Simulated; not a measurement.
# Timings for C3H9AlO: r²SCAN and PBE0

C3H9AlO (SMILES CC[CH2][AlH][OH]) has 14 atoms, and is taken here as neutral and with spin multiplicity 3, which need not be its ground state. A run at the PBE0/def2-SVPD level (179 basis functions) needed 33 s, on 2 threads of an Intel Xeon at 2.5 GHz (Skylake/Cascade Lake). Every run below took under a minute.

Neighbour distances include: Al–O 1.71 Å, Al–C 1.95 Å, C–C 1.52 to 1.53 Å, Al–H 1.59 Å. Single point, computed with an electronic-structure code. Settings: def2-SVPD (179 functions); unrestricted. PBE0 took 33 s on 2 threads of an Intel Xeon at 2.5 GHz (Skylake/Cascade Lake). Result: energy −436.69760 hartree.

Another geometry was used too. Neighbour distances include: Al–O 1.64 Å, Al–C 2.01 Å, C–C 1.53 to 1.54 Å, Al–H 1.53 Å. Single point, computed with an electronic-structure code. Settings: def2-SVP (119 functions); unrestricted; no search from other starts. r²SCAN-D4 took 8.4 s on 2 threads of an Intel Xeon at 2.5 GHz (Skylake/Cascade Lake). Result: energy −436.88876 hartree.

The PBE0/def2-SVPD run was launched with `dft run input.yaml --threads 2 --pin off --max-ram 4350MiB --events-out events.jsonl --progress --plain --runs-dir runs`.

Each time is the wall time of a single run on a shared host, where other jobs can slow it. The times of the program are those of a development build of December 2026. Unless noted, its times include a search for a lower state from other starts. Results belong to these settings; their convergence is not shown here.
